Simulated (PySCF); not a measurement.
How long does M06 take for C6H9NP?

C6H9NP (SMILES C#CCP([NH-])C1CC1) has 17 atoms, and is taken here with a charge of −1 and with spin multiplicity 1. A run at the M06/ma-def2-SVP level (193 basis functions) finished in 13 s in PySCF, on 1 thread of an Arm Neoverse V1. Every run below took under a minute.

Neighbour distances include: P–N 1.59 Å, C–P 1.87 to 1.95 Å, C–C 1.20 to 1.49 Å, N–H 1.01 Å. Single points, run with PySCF 2.14.0 (with in-house routines). Settings: ma-def2-SVP (193 functions); density fitting. Each run used 1 thread of an Arm Neoverse V1.

Method  Energy (hartree)  HOMO–LUMO gap (eV)  Wall time  Notes
M06     −629.52593        2.95                13 s
M06-2X  −629.60820        5.02                33 s       also fields on a grid

No ratio is drawn from the two times, since the runs differ in settings.

Times are wall-clock times, each measured once on a shared host, where other jobs can slow it. Results belong to these settings; their convergence is not shown here.
